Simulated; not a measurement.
# What HF and r²SCAN cost for C2HFN2O

C2HFN2O (SMILES Fc1cnno1) has 7 atoms, and is taken here as neutral and with spin multiplicity 1. A run at the r²SCAN-D4/def2-SVP level (89 basis functions) finished in 1.1 s, on 2 threads of an Arm Neoverse V2. Every run below took under ten seconds.

Neighbour distances include: C–F 1.31 Å, N–O 1.38 Å, C–O 1.33 Å, N–N 1.24 Å. Single points, run with an electronic-structure code. Each run used 2 threads of an Arm Neoverse V2.

| Method | Basis | Energy (hartree) | Wall time | Notes |
| --- | --- | --- | --- | --- |
| r²SCAN-D4 | def2-SVP (89 functions) | −360.84018 | 1.1 s | no search from other starts |
| HF | STO-3G (31 functions) | −354.68423 | 0.10 s |  |

No cost ratio is given, since the runs differ in settings.

The r²SCAN-D4/def2-SVP run was launched with `dft run input.yaml --threads 2 --pin off --max-ram 4350MiB --events-out events.jsonl --progress --plain --runs-dir runs`.

Each time is the wall time of a single run on a host shared with other jobs, which makes it rough. The program was a development build of December 2026, and later builds may differ in speed. Unless noted, its times include a search for a lower state from other starts. The results hold for the settings shown, and need not be converged.
